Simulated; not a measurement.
# How long does CCSD(T) take for COTe?

COTe has 3 atoms, and is taken here as neutral and with spin multiplicity 1. A run at the CCSD(T)/def2-TZVPP level (112 basis functions) took 11 s, on 1 thread of an AMD EPYC 9R45 (Zen 5).

Neighbour distances: Te–O 2.49 Å, C–Te 2.43 Å, C–O 1.16 Å. Single points, run with an electronic-structure code. Settings: core potential. Hardware for each run: 1 thread of an AMD EPYC 9R45 (Zen 5).
- PBE0 (def2-TZVPD, 136 functions; also forces): 1.8 s; energy −381.19077 hartree, HOMO–LUMO gap 2.35 eV, dipole 0.09 D
- CCSD(T) (def2-TZVPP, 112 functions; 6 frozen orbitals): 11 s; energy −380.52317 hartree, correlation energy −0.82060 hartree

No cost ratio is given, since the runs differ in settings.

Another geometry was used too. Neighbour distances: Te–O 2.24 Å, C–Te 2.18 Å, C–O 1.18 Å. Single point, computed with an electronic-structure code. Settings: def2-SVP (54 functions); no search from other starts; core potential. r²SCAN-D4 took 0.62 s on 1 thread of an AMD EPYC 9R45 (Zen 5). Result: energy −381.20200 hartree.

The CCSD(T)/def2-TZVPP run was launched with `dft run input.yaml --threads 1 --pin off --max-ram 2610MiB --events-out events.jsonl --progress --plain --runs-dir runs`.

Times are wall-clock times, each measured once on a shared host, where other jobs can slow it. The program was a development build of December 2026, and later builds may differ in speed. Unless noted, its times include a search for a lower state from other starts. The results hold for the settings shown, and need not be converged.
